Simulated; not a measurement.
# How long does CCSD(T) take for B7H13?

B7H13 has 20 atoms, and is taken here as neutral and with spin multiplicity 1. A run at the CCSD(T)/def2-SVP level (163 basis functions) needed 42 s, on 4 threads of an Arm Neoverse V1, building on an earlier run. Every run below took under a minute.

Neighbour distances: B–B 1.70 to 1.94 Å, B–H 1.19 to 1.38 Å. Single points, run with an electronic-structure code. Settings: no search from other starts; started from an earlier run. Hardware for each run: 4 threads of an Arm Neoverse V1.
- PBE-D4 (def2-TZVP, 295 functions; also forces): 5.5 s; energy −181.47245 hartree, HOMO–LUMO gap 3.44 eV, dipole 1.88 D
- r²SCAN-D4 (def2-TZVP, 295 functions): 8.0 s; energy −181.65367 hartree, HOMO–LUMO gap 3.82 eV
- BHLYP-D4 (def2-TZVP, 295 functions): 6.5 s; energy −181.66400 hartree, HOMO–LUMO gap 7.48 eV
- LC-ωPBE (def2-TZVP, 295 functions): 5.5 s; energy −181.63854 hartree, HOMO–LUMO gap 10.08 eV
- PBE0-D4 (def2-TZVP, 295 functions): 6.5 s; energy −181.53092 hartree, HOMO–LUMO gap 5.41 eV
- CCSD(T) (def2-SVP, 163 functions; 7 frozen orbitals): 42 s; energy −180.94053 hartree, correlation energy −0.85411 hartree

No ratio to PBE-D4/def2-TZVP is drawn for the higher levels, since the runs differ in settings.

The CCSD(T)/def2-SVP run was launched with `dft run in.yaml --threads 4 --pin off --events-out ev --progress --plain --max-ram 4787MiB`.

Each time is the wall time of a single run on a host shared with other jobs, which makes it rough. The program was a development build of December 2026, and later builds may differ in speed. The results hold for the settings shown, and need not be converged.
